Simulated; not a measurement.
# How long does r²SCAN take for Mo20S2?

The system is a slab of composition Mo20S2. A run at the r²SCAN level (22 atoms, 5×5×1 k mesh) needed 5.7 s, on one NVIDIA H100 GPU and 2 threads of an AMD EPYC 7R13 (Zen 3). Every run below took under ten seconds.

Cell: 22 atoms, edges of 6.300, 6.300 and 22.800 Å, angles of 90°. Single points with forces, computed with an electronic-structure code. Settings: a 5×5×1 k mesh; no spin polarisation. Each one ran with one NVIDIA H100 GPU and 2 threads of an AMD EPYC 7R13 (Zen 3).

| Method | Basis | Gap (eV) | Largest force (eV/Å) | Wall time |
| --- | --- | --- | --- | --- |
| PBE | PAW, 420 eV | none | 1.498 | 4.3 s |
| RPBE | PAW, 420 eV | none | 1.530 | 3.9 s |
| r²SCAN | PAW, 500 eV | none | 1.648 | 5.7 s |

No ratio to PBE is drawn for r²SCAN, since the runs differ in settings. The forces show that the atoms are well away from equilibrium.

Each time is the wall time of a single run on a host shared with other jobs, which makes it rough. Other jobs may have used the GPU too. The times of the program are those of a development build of December 2026. Results belong to these settings; their convergence is not shown here.
